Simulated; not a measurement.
# C5H12Be at 2 levels of theory: results, times and hardware

C5H12Be has 18 atoms, and is taken here as neutral and with spin multiplicity 1. A run at the r²SCAN-D4/def2-SVP level (139 basis functions) took 4.2 s, on 2 threads of an Arm Neoverse V1. Every run below took under ten seconds.

Neighbour distances: C–C 1.52 to 1.53 Å, Be–C 1.54 Å, C–H 1.08 to 1.09 Å. No bond of normal length joins CH2Be and C4H10, which come within 2.69 Å. Single points, computed with an electronic-structure code. Each one ran with 2 threads of an Arm Neoverse V1.
- r²SCAN-D4 (def2-SVP, 139 functions; no search from other starts): 4.2 s; energy −212.03988 hartree
- HF (STO-3G, 42 functions): 0.58 s; energy −208.26132 hartree

No ratio is drawn from the two times, since the runs differ in settings.

The r²SCAN-D4/def2-SVP run was launched with `dft run input.yaml --threads 2 --pin off --max-ram 4350MiB --events-out events.jsonl --progress --plain --runs-dir runs`.

Times are wall-clock times, each measured once on a host shared with other jobs, which makes it rough. The program was a development build of December 2026, and later builds may differ in speed. Unless noted, its times include a search for a lower state from other starts. Results belong to these settings; their convergence is not shown here.
